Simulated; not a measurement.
What HF and r²SCAN cost for C4HF3O2

C4HF3O2 (SMILES FC1=COC(F)=C(F)O1) has 10 atoms, and is taken here as neutral and with spin multiplicity 1. A run at the r²SCAN-D4/def2-SVP level (131 basis functions) took 1.8 s, on 4 threads of an Arm Neoverse V1. Every run below took under ten seconds.

Neighbour distances: C–F 1.32 Å, C–O 1.37 to 1.39 Å, C–C 1.32 to 1.33 Å, C–H 1.07 Å. Single points, computed with an electronic-structure code. Each one ran with 4 threads of an Arm Neoverse V1.

Method     Basis                     Energy (hartree)  Wall time  Notes
r²SCAN-D4  def2-SVP (131 functions)  −602.15655        1.8 s      no search from other starts
HF         STO-3G (46 functions)     −591.92933        0.18 s

No ratio is drawn from the two times, since the runs differ in settings.

The r²SCAN-D4/def2-SVP run was launched with:
    dft run input.yaml --threads 4 --pin off --max-ram 7830MiB --events-out events.jsonl --progress --plain --runs-dir runs

Each time is the wall time of a single run on a host shared with other jobs, which makes it rough. The program was a development build of December 2026, and later builds may differ in speed. Unless noted, its times include a search for a lower state from other starts. The results hold for the settings shown, and need not be converged.
